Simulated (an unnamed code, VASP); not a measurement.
# GaAl2N3 at 5 levels of theory: results, times and hardware

The system is a crystal of composition GaAl2N3. A run at the HSE06 level (6 atoms, 6×6×6 k mesh) needed 1.7 min in the unnamed code, on 4 threads of an Arm Neoverse V2.

Cell: 6 atoms, space group Imm2, edges of 5.404 Å, angles of 146.4°, 60° and 131.9°, 10.73 Å³ per atom. Single points with forces, stress and bands on a path, run with the unnamed code. Settings: no spin polarisation. Each one ran with 4 threads of an Arm Neoverse V2.

| Method | Basis | k mesh | Gap (eV) | Pressure (GPa) | Largest force (eV/Å) | Wall time |
| --- | --- | --- | --- | --- | --- | --- |
| PBE | PAW, 420 eV | 10×10×10 | 3.26 | 5.2 | 0.090 | 8.3 s |
| r²SCAN | PAW, 500 eV | 10×10×10 | 3.82 | 0.0 | 0.001 | 15 s |
| HSE06 | PAW, 420 eV | 6×6×6 | 4.51 | −0.4 | 0.019 | 1.7 min |
| PBE0 | PAW, 420 eV | 6×6×6 | 5.24 | −0.5 | 0.020 | 95 s |

No ratio to PBE is drawn for r²SCAN, HSE06 or PBE0, since the runs differ in settings.

The cell is the same as above. Single points with forces and stress, computed with VASP 6.6.1. Settings: no spin polarisation.

| Method | Basis | k mesh | Gap (eV) | Pressure (GPa) | Largest force (eV/Å) |
| --- | --- | --- | --- | --- | --- |
| PBE | PAW (Al, Ga_d, N), 600 eV | 10×10×10 | 3.27 | 4.9 | 0.109 |
| r²SCAN | PAW (Al, Ga_d, N), 660 eV | 10×10×10 | 3.84 | 0.1 | 0.095 |
| HSE06 | PAW (Al, Ga_d, N), 520 eV | 4×4×4 | 4.52 | −0.6 | 0.024 |

Starting cell: 6 atoms, space group Imm2, edges of 5.410 Å, angles of 146.4°, 60° and 131.9°, 10.77 Å³ per atom. Relaxation of cell and atoms, computed with the unnamed code. Further output: fields on a grid. Settings: plane waves to 500 eV with PAW; a 10×10×10 k mesh; no spin polarisation. r²SCAN+rVV10 took 1.9 min on 2 threads of an Arm Neoverse V2. Result: relaxed volume 10.69 Å³/atom, gap 3.82 eV.

The HSE06 (unnamed code) run was launched with `dft run input.yaml --threads 4 --pin off --max-ram 6451MiB --backend cpu --events-out ev --progress --plain --runs-dir out`.

Times are wall-clock times, each measured once on a shared host, where other jobs can slow it. The times of the unnamed code are those of a development build of December 2026. Gaps are read on the k mesh, which can miss the band edges. The results hold for the settings shown, and need not be converged.
